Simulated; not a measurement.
# GdYH4 at 2 levels of theory: results, times and hardware

The system is a periodic cell of composition GdYH4. A run at the r²SCAN level (24 atoms, 4×4×4 k mesh) took 44 s, on 8 threads of an Arm Neoverse V1. Every run below took under a minute.

Cell: 24 atoms, space group P4/mmm, edges of 7.413, 7.413 and 7.439 Å, angles of 119.9°, 119.9° and 90°, 12.09 Å³ per atom. Single point with forces, stress, populations and fields on a grid, run with an electronic-structure code. Settings: plane waves to 420 eV with PAW; a 4×4×4 k mesh; spin-polarised. PBE took 21 s on 8 threads of an Arm Neoverse V1. Result: no gap, pressure 0.0 GPa, net moment 28.31 μB.

Another cell: 24 atoms, space group P4/mmm, edges of 7.412, 7.412 and 7.420 Å, angles of 120°, 120° and 90°, 12.02 Å³ per atom. Single point with forces, stress and populations, computed with an electronic-structure code. Settings: plane waves to 500 eV with PAW; a 4×4×4 k mesh; spin-polarised. r²SCAN took 44 s on 8 threads of an Arm Neoverse V1. Result: no gap, pressure 0.0 GPa, largest force 0.006 eV/Å, net moment 29.62 μB.

The r²SCAN run was launched with `dft run input.yaml --threads 8 --pin off --max-ram 14336MiB --backend cpu --events-out ev --progress --plain --runs-dir out`.

Each time is the wall time of a single run on a host shared with other jobs, which makes it rough. The program was a development build of December 2026, and later builds may differ in speed. Some runs may not have reached the lowest state. The results hold for the settings shown, and need not be converged.
